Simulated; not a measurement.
Si15C15H2O2: results and run times by method

The system is a slab of composition Si15C15H2O2. A run at the HSE06 level (34 atoms, 4×4×1 k mesh) took 34 s, on one NVIDIA GB300 GPU and 8 threads of an Arm Neoverse V2.

Cell: 34 atoms, edges of 3.081, 3.081 and 51.345 Å, angles of 90°, 90° and 120°. Single points with forces, populations and analysis of states, computed with an electronic-structure code. Settings: a 4×4×1 k mesh; no spin polarisation. Each one ran with one NVIDIA GB300 GPU and 8 threads of an Arm Neoverse V2.

Method  Basis        Gap (eV)  Largest force (eV/Å)  Wall time
r²SCAN  PAW, 500 eV  0.38      0.685                 4.9 s
HSE06   PAW, 420 eV  1.06      0.751                 34 s

No ratio is drawn from the two times, since the runs differ in settings. The forces show that the atoms are well away from equilibrium.

Times are wall-clock times, each measured once on a host shared with other jobs, which makes it rough. Other jobs may have used the GPU too. The times of the program are those of a development build of December 2026. Gaps lie between the cell's highest filled and lowest empty level on the k mesh. Results belong to these settings; their convergence is not shown here.
